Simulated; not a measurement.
# What PBE and CCSD(T) cost for AlB2H5S

AlB2H5S has 9 atoms, and is taken here as neutral and with spin multiplicity 1. A run at the CCSD(T)/def2-TZVPP level (216 basis functions) needed 82 s, on 2 threads of an Arm Neoverse V1. Every run below took under five minutes.

Neighbour distances include: B–S 1.79 Å, Al–B 2.09 to 2.34 Å, B–B 1.46 Å, S–H 1.36 Å. Single points, computed with an electronic-structure code. Settings: def2-TZVPP (216 functions). Each run used 2 threads of an Arm Neoverse V1.

| Method | Energy (hartree) | Correlation energy (hartree) | HOMO–LUMO gap (eV) | Wall time | Notes |
| --- | --- | --- | --- | --- | --- |
| PBE-D4 | −692.86068 | – | – | 4.1 s |  |
| r²SCAN-D4 | −693.16112 | – | – | 8.0 s |  |
| B3LYP-D4 | −693.31264 | – | – | 4.7 s |  |
| PBE0-D4 | −692.92558 | – | 4.33 | 6.0 s |  |
| ωB97M-V | −693.16646 | – | – | 16 s |  |
| CCSD(T) | −692.19081 | −0.56763 | – | 82 s | 12 frozen orbitals |

On like hardware and at like settings, r²SCAN-D4 took about 1.9 times as long as PBE-D4, ωB97M-V about 3.8 times and CCSD(T) about 20 times.

The CCSD(T) run was launched with `dft run in.yaml --threads 2 --pin off --events-out ev --progress --plain --max-ram 4352MiB`.

Times are wall-clock times, each measured once on a shared host, where other jobs can slow it. The times of the program are those of a development build of December 2026. Unless noted, its times include a search for a lower state from other starts. The results hold for the settings shown, and need not be converged.
